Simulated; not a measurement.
MgSnCl4 at 2 levels of theory: results, times and hardware

The system is a crystal of composition MgSnCl4. A relaxation of cell and atoms at the r²SCAN+rVV10 level (6 atoms, 6×6×6 k mesh) took 3.1 min, on 2 threads of an Arm Neoverse V2. Every run below took under five minutes.

Starting cell: 6 atoms, space group I-42m, edges of 5.860 Å, angles of 103.5°, 112.5° and 112.5°, 25.61 Å³ per atom. Relaxation of cell and atoms, computed with an electronic-structure code. Further output: fields on a grid. Settings: plane waves to 500 eV with PAW; a 6×6×6 k mesh; no spin polarisation. r²SCAN+rVV10 took 3.1 min on 2 threads of an Arm Neoverse V2. Result: relaxed volume 25.74 Å³/atom, gap 2.71 eV.

Starting cell: 6 atoms, space group P1, edges of 5.757, 5.972 and 5.832 Å, angles of 104.9°, 111.5° and 112.2°, 25.57 Å³ per atom. Relaxation of cell and atoms, run with an electronic-structure code. Further output: fields on a grid. Settings: plane waves to 420 eV with PAW; a 4×4×4 k mesh; no spin polarisation. PBEsol took 2.4 min on 2 threads of an Arm Neoverse V2. Result: relaxed volume 29.05 Å³/atom, gap 2.96 eV.

The r²SCAN+rVV10 run was launched with:
    dft run input.yaml --threads 2 --pin off --max-ram 2211MiB --backend cpu --events-out ev --progress --plain --runs-dir out

Each time is the wall time of a single run on a shared host, where other jobs can slow it. The program was a development build of December 2026, and later builds may differ in speed. Gaps are read on the k mesh, which can miss the band edges. Results belong to these settings; their convergence is not shown here.
